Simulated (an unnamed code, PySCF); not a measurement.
# Timings for C4H7O2P: r²SCAN, CCSD(T) and more

C4H7O2P (SMILES C#CCP(C)(=O)O) has 14 atoms, and is taken here as neutral and with spin multiplicity 1. A run at the CCSD(T)/def2-SVP level (137 basis functions) took 17 s in the unnamed code, on 4 threads of an Arm Neoverse V2.

Neighbour distances include: P–O 1.49 to 1.64 Å, C–P 1.81 to 1.85 Å, C–C 1.21 to 1.45 Å, O–H 0.97 Å. Single points, run with the unnamed code. Each run used 4 threads of an Arm Neoverse V2.

| Method | Basis | Energy (hartree) | Correlation energy (hartree) | Wall time | Notes |
| --- | --- | --- | --- | --- | --- |
| MP2 | def2-TZVPP (326 functions) | −647.44602 | −1.27899 | 6.0 s | 11 frozen orbitals |
| CCSD(T) | def2-SVP (137 functions) | −646.76181 | −1.10733 | 17 s | 11 frozen orbitals |

No ratio is drawn from the two times, since the runs differ in settings.

Another geometry was used too. Neighbour distances include: P–O 1.49 to 1.63 Å, C–P 1.80 to 1.84 Å, C–C 1.21 to 1.45 Å, O–H 0.97 Å. NMR calculation, computed with PySCF 2.14.0 (with in-house routines). Settings: pcSseg-1 (161 functions); density fitting; PBE0. Result: mean C shielding 135.1 ppm, mean H shielding 29.33 ppm, HOMO–LUMO gap 8.27 eV.

Another geometry was used too. Neighbour distances include: P–O 1.47 to 1.62 Å, C–P 1.83 to 1.84 Å, C–C 1.20 to 1.44 Å, O–H 0.96 Å. Single point, run with the unnamed code. Settings: def2-SVP (137 functions); no search from other starts. r²SCAN-D4 took 1.4 s on 4 threads of an Arm Neoverse V2. Result: energy −647.88706 hartree.

The CCSD(T)/def2-SVP run was launched with `dft run input.yaml --threads 4 --pin off --max-ram 7830MiB --events-out events.jsonl --progress --plain --runs-dir runs`.

Each time is the wall time of a single run on a host shared with other jobs, which makes it rough. The times of the unnamed code are those of a development build of December 2026. Unless noted, its times include a search for a lower state from other starts. The results hold for the settings shown, and need not be converged.
